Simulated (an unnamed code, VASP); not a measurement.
What PBEsol and HSE06 cost for Hg3Te3

The system is an interface cell of composition Hg3Te3. A run at the HSE06 level (6 atoms, 4×4×2 k mesh) needed 8.3 min in VASP, with 4 MPI ranks on an Intel Xeon 6975P-C (Granite Rapids).

Cell: 6 atoms, edges of 4.589, 4.589 and 11.306 Å, angles of 90°, 90° and 120°. Single points with forces and stress, run with VASP 6.6.1. Settings: no spin polarisation.

Method  Basis                 k mesh  Gap (eV)  Largest force (eV/Å)  Wall time  Hardware
PBEsol  PAW (Hg, Te), 400 eV  6×6×3   none      0.001                 63 s       1 MPI rank, AMD EPYC (Zen 5)
r²SCAN  PAW (Hg, Te), 440 eV  4×4×2   none      0.037                 2.2 min    1 MPI rank, AMD EPYC (Zen 5)
HSE06   PAW (Hg, Te), 400 eV  4×4×2   none      0.027                 8.3 min    4 MPI ranks, Intel Xeon 6975P-C (Granite Rapids)

No ratio to PBEsol is drawn for r²SCAN or HSE06, since the runs differ in hardware or settings. The times of r²SCAN and HSE06 include a first step with PBE, which took 32 s and 9.3 s.

Another structure of this composition: 6 atoms, edges of 4.603, 4.603 and 11.276 Å, angles of 90°, 90° and 120°. Single point with forces, populations and analysis of states, computed with the unnamed code. Settings: plane waves to 420 eV with fully relativistic PAW; a 4×4×2 k mesh; noncollinear spin. HSE06+SOC result: gap 0.05 eV, largest force 0.026 eV/Å.

Each step of the HSE06 run was launched with:
    mpirun -np 4 vasp_std > vasp.out

Times are wall-clock times, each measured once on a host shared with other jobs, which makes it rough. Gaps lie between the cell's highest filled and lowest empty level on the k mesh. Results belong to these settings; their convergence is not shown here.
